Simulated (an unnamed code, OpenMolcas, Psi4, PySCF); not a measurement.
# How long does CCSD(T) take for C2H2O?

C2H2O (SMILES C1=CO1) has 5 atoms, and is taken here as neutral and with spin multiplicity 1. A run at the CCSD(T)/aug-cc-pVDZ level (87 basis functions) took 11 s in the unnamed code, on 1 thread of an Arm Neoverse V1.

Neighbour distances: C–O 1.48 Å, C–C 1.26 Å, C–H 1.07 Å. Single points, run with the unnamed code. Each one ran with 1 thread of an Arm Neoverse V1.

| Method | Basis | Energy (hartree) | Correlation energy (hartree) | HOMO–LUMO gap (eV) | Wall time | Notes |
| --- | --- | --- | --- | --- | --- | --- |
| BLYP | aug-cc-pVDZ (87 functions) | −152.45795 | – | 2.84 | 3.9 s |  |
| PBE | aug-cc-pVDZ (87 functions) | −152.32157 | – | 2.84 | 3.9 s |  |
| r²SCAN | aug-cc-pVDZ (87 functions) | −152.40781 | – | 3.34 | 6.9 s |  |
| HF | aug-cc-pVDZ (87 functions) | −151.60889 | – | 10.15 | 1.6 s |  |
| B3LYP | aug-cc-pVDZ (87 functions) | −152.49423 | – | 4.85 | 4.5 s |  |
| HSE06 | aug-cc-pVDZ (87 functions) | −152.31197 | – | 4.58 | 4.2 s |  |
| PBE0 | aug-cc-pVDZ (87 functions) | −152.31944 | – | 5.37 | 3.9 s |  |
| PBE-QIDH | aug-cc-pVDZ (87 functions) | −152.26024 | – | – | 6.3 s | 3 frozen orbitals |
| MP2 | aug-cc-pVDZ (87 functions) | −152.07445 | −0.46556 | – | 2.0 s | 3 frozen orbitals |
| RPA@PBE | aug-cc-pVDZ (87 functions) | −152.29610 | −0.71301 | – | 6.6 s | 3 frozen orbitals |
| CCSD(T) | aug-cc-pVDZ (87 functions) | −152.11071 | −0.50182 | – | 11 s | 3 frozen orbitals |
| CCSDT | STO-3G (17 functions) | −149.83730 | −0.21405 | – | 0.40 s | 3 frozen orbitals |
| CCSDT(Q) | STO-3G (17 functions) | −149.83823 | −0.21498 | – | 0.46 s | 3 frozen orbitals |
| CCSDTQ | STO-3G (17 functions) | −149.83841 | −0.21516 | – | 9.0 s | 3 frozen orbitals |
| full CI | STO-3G (17 functions) | −149.83843 | – | – | 65 s | 3 frozen orbitals |

On like hardware and at like settings, PBE-QIDH/aug-cc-pVDZ took about 1.6 times as long as PBE/aug-cc-pVDZ, MP2/aug-cc-pVDZ about 0.50 times and RPA@PBE/aug-cc-pVDZ about 1.7 times. A ratio under one can come from fewer iterations or a quieter host. No ratio to PBE/aug-cc-pVDZ is drawn for some of the others, since the runs differ in settings. MP2/aug-cc-pVDZ gives 93 % of the correlation energy of CCSD(T)/aug-cc-pVDZ.

The geometry is the same as above. Single points, computed with Psi4 1.11. Settings: aug-cc-pVDZ (87 functions). Hardware for each run: 1 thread of an Intel Xeon at 2.5 GHz (Skylake/Cascade Lake).

| Method | Energy (hartree) | Correlation energy (hartree) | HOMO–LUMO gap (eV) | Dipole (D) | Notes |
| --- | --- | --- | --- | --- | --- |
| PBE | −152.32157 | – | 2.84 | 2.18 |  |
| r²SCAN | −152.40781 | – | 3.34 | 2.25 |  |
| HF | −151.60889 | – | 10.15 | 2.58 | also forces |
| ωB97M-V | −152.44141 | – | 8.74 | 2.35 |  |
| DSD-PBEP86 | −152.19665 | – | – | – | 3 frozen orbitals; density fitting for correlation |
| MP2 | −152.07445 | −0.46556 | – | – | 3 frozen orbitals |
| MP3 | −152.08360 | −0.47471 | – | – | 3 frozen orbitals |
| CCSD(T) | −152.11071 | −0.50182 | – | – | 3 frozen orbitals |

MP2 gives 93 % of the correlation energy of CCSD(T).

The geometry is the same as above. Single points, run with PySCF 2.14.0. Each one ran with 1 thread of an Arm Neoverse V1.

| Method | Basis | Energy (hartree) | Correlation energy (hartree) | HOMO–LUMO gap (eV) | Dipole (D) | Notes |
| --- | --- | --- | --- | --- | --- | --- |
| PBE | aug-cc-pVDZ (87 functions) | −152.32157 | – | 2.84 | 2.18 |  |
| r²SCAN | aug-cc-pVDZ (87 functions) | −152.40781 | – | 3.34 | 2.25 |  |
| PBE0 | aug-cc-pVDZ (87 functions) | −152.31944 | – | 5.37 | 2.30 |  |
| B2PLYP | aug-cc-pVDZ (87 functions) | −152.35178 | – | – | – | 3 frozen orbitals |
| MP2 | cc-pV(T+d)Z (118 functions) | −152.19478 | −0.55067 | – | – | 3 frozen orbitals |
| CCSD(T) | aug-cc-pVDZ (87 functions) | −152.11071 | −0.50182 | – | – | 3 frozen orbitals |

The geometry is the same as above. Single points, computed with OpenMolcas 26.06. Settings: aug-cc-pVDZ (87 functions). Each one ran with 1 thread of an Arm Neoverse N1.

| Method | Energy (hartree) | Correlation energy (hartree) | HOMO–LUMO gap (eV) | Dipole (D) | Notes |
| --- | --- | --- | --- | --- | --- |
| PBE | −152.32157 | – | 2.84 | 2.18 | also forces |
| r²SCAN | −152.40780 | – | 3.34 | 2.25 | also forces |
| HF | −151.60889 | – | 10.15 | 2.58 | also forces |
| B3LYP | −152.49423 | – | 4.85 | 2.32 | also forces |
| B2PLYP | −152.35178 | – | – | – | 3 frozen orbitals |
| MP2 | −152.07445 | −0.46556 | – | – | 3 frozen orbitals |
| CCSD(T) | −152.11071 | −0.50182 | – | – | 3 frozen orbitals |

MP2 gives 93 % of the correlation energy of CCSD(T).

The CCSD(T)/aug-cc-pVDZ (unnamed code) run was launched with `dft run job.yaml --threads 1 --pin off --max-ram 3480MiB --events-out events.jsonl --progress --plain --runs-dir runs`.

Each time is the wall time of a single run on a host shared with other jobs, which makes it rough. The unnamed code was a development build of December 2026, and later builds may differ in speed. Unless noted, its times include a search for a lower state from other starts. The results hold for the settings shown, and need not be converged.
